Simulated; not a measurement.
# C3H3Si at 6 levels of theory: results, times and hardware

C3H3Si has 7 atoms, and is taken here with a charge of −1 and with spin multiplicity 1. A run at the CCSD(T)/def2-TZVPPD level (210 basis functions) took 24 s, on 2 threads of an Intel Xeon 6975P-C (Granite Rapids). Every run below took under a minute.

Neighbour distances: Si–C 1.76 to 1.88 Å, C–C 1.35 to 1.41 Å, C–H 1.09 Å. Single points, computed with an electronic-structure code. Settings: def2-TZVPPD (210 functions). Each run used 2 threads of an Intel Xeon 6975P-C (Granite Rapids).
- PBE-D4: 1.4 s; energy −405.30375 hartree
- r²SCAN-D4: 2.1 s; energy −405.49689 hartree
- B3LYP-D4: 1.9 s; energy −405.62835 hartree
- PBE0-D4: 1.8 s; energy −405.33290 hartree, HOMO–LUMO gap 3.81 eV
- ωB97M-V: 5.0 s; energy −405.52377 hartree
- CCSD(T) (8 frozen orbitals): 24 s; energy −404.88341 hartree, correlation energy −0.66101 hartree

At the same numerical settings on the same kind of machine, r²SCAN-D4 took about 1.6 times as long as PBE-D4, ωB97M-V about 3.7 times and CCSD(T) about 17 times.

The CCSD(T) run was launched with `dft run in.yaml --threads 2 --pin off --events-out ev --progress --plain --max-ram 4352MiB`.

Each time is the wall time of a single run on a shared host, where other jobs can slow it. The program was a development build of December 2026, and later builds may differ in speed. Unless noted, its times include a search for a lower state from other starts. Results belong to these settings; their convergence is not shown here.
